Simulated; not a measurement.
What LDA and CCSD(T) cost for C3H4O

C3H4O (SMILES C=C=CO) has 8 atoms, and is taken here as neutral and with spin multiplicity 1. A run at the CCSD(T)/def2-TZVPP level (180 basis functions) finished in 46 s, on 2 threads of an Arm Neoverse V1. Every run below took under a minute.

Neighbour distances: C–O 1.36 Å, C–C 1.30 Å, O–H 0.96 Å, C–H 1.08 to 1.09 Å. Single points, computed with an electronic-structure code. Each one ran with 2 threads of an Arm Neoverse V1.

Method     Basis                       Energy (hartree)  Correlation energy (hartree)  HOMO–LUMO gap (eV)  Dipole (D)  Wall time  Notes
LDA        def2-TZVPP (180 functions)  −190.32736        –                             3.99                –           1.0 s
revPBE-D4  def2-TZVPP (180 functions)  −191.91473        –                             4.12                –           1.7 s
B97M-V     def2-TZVPP (180 functions)  −191.93135        –                             4.67                –           7.0 s
r²SCAN-D4  def2-TZVPP (180 functions)  −191.84329        –                             4.56                1.14        3.8 s      also forces
HSE06-D4   def2-TZVPP (180 functions)  −191.71955        –                             5.55                –           2.4 s
PBE0-D4    def2-TZVPP (180 functions)  −191.72976        –                             6.33                –           2.2 s
ωB97X-V    def2-TZVPP (180 functions)  −191.88564        –                             10.88               –           6.5 s
B2PLYP     def2-TZVPP (180 functions)  −191.79683        –                             –                   –           3.8 s      4 frozen orbitals
MP2        def2-QZVPP (348 functions)  −191.56300        −0.75877                      –                   –           15 s       4 frozen orbitals
RPA@PBE    def2-TZVPP (180 functions)  −191.88654        −1.13254                      –                   –           3.7 s      4 frozen orbitals
CCSD(T)    def2-TZVPP (180 functions)  −191.56159        −0.76591                      –                   –           46 s       4 frozen orbitals

At the same numerical settings on the same kind of machine, B2PLYP/def2-TZVPP took about 3.8 times as long as LDA/def2-TZVPP, RPA@PBE/def2-TZVPP about 3.7 times and CCSD(T)/def2-TZVPP about 46 times. No ratio to LDA/def2-TZVPP is drawn for r²SCAN-D4/def2-TZVPP or MP2/def2-QZVPP, since the runs differ in settings.

The CCSD(T)/def2-TZVPP run was launched with:
    dft run in.yaml --threads 2 --pin off --events-out ev --progress --plain --max-ram 4352MiB

Times are wall-clock times, each measured once on a shared host, where other jobs can slow it. The program was a development build of December 2026, and later builds may differ in speed. Unless noted, its times include a search for a lower state from other starts. The results hold for the settings shown, and need not be converged.
